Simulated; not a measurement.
# Timings for C3H6BI: PBE, CCSD(T) and more

C3H6BI (SMILES BC(=C)CI) has 11 atoms, and is taken here as neutral and with spin multiplicity 1. A run at the CCSD(T)/def2-TZVPP level (258 basis functions) finished in 3.9 min, on 4 threads of an Arm Neoverse V2. Every run below took under five minutes.

Neighbour distances include: C–I 2.16 Å, C–C 1.34 to 1.49 Å, B–C 1.54 Å, C–H 1.08 to 1.09 Å. Single points, run with an electronic-structure code. Settings: core potential. Each run used 4 threads of an Arm Neoverse V2.

| Method | Basis | Energy (hartree) | Correlation energy (hartree) | HOMO–LUMO gap (eV) | Dipole (D) | Wall time | Notes |
| --- | --- | --- | --- | --- | --- | --- | --- |
| PBE-D4 | def2-TZVPP (258 functions) | −440.28165 | – | 2.98 | 2.03 | 2.6 s | also forces |
| r²SCAN-D4 | def2-TZVPP (258 functions) | −440.51953 | – | 3.46 | 2.15 | 4.7 s | also forces |
| PBE0-D4 | def2-TZVPP (258 functions) | −440.33071 | – | 5.04 | – | 2.9 s |  |
| ωB97M-V | def2-TZVPP (258 functions) | −440.40072 | – | 9.19 | 2.12 | 11 s | also forces |
| ωB97X-V | def2-TZVPP (258 functions) | −440.44336 | – | 9.47 | – | 7.5 s |  |
| B2PLYP | def2-TZVPP (258 functions) | −440.19158 | – | – | – | 6.5 s | 8 frozen orbitals |
| MP2 | def2-QZVPP (490 functions) | −439.76413 | −1.29988 | – | – | 23 s | 8 frozen orbitals |
| CCSD(T) | def2-TZVPP (258 functions) | −439.59512 | −1.13852 | – | – | 3.9 min | 8 frozen orbitals |

On like hardware and at like settings, r²SCAN-D4/def2-TZVPP took about 1.8 times as long as PBE-D4/def2-TZVPP, and ωB97M-V/def2-TZVPP about 4.3 times. No ratio to PBE-D4/def2-TZVPP is drawn for the other higher levels, since the runs differ in settings.

The CCSD(T)/def2-TZVPP run was launched with `dft run in.yaml --threads 4 --pin off --events-out ev --progress --plain --max-ram 10444MiB`.

Each time is the wall time of a single run on a host shared with other jobs, which makes it rough. The program was a development build of December 2026, and later builds may differ in speed. Unless noted, its times include a search for a lower state from other starts. Results belong to these settings; their convergence is not shown here.
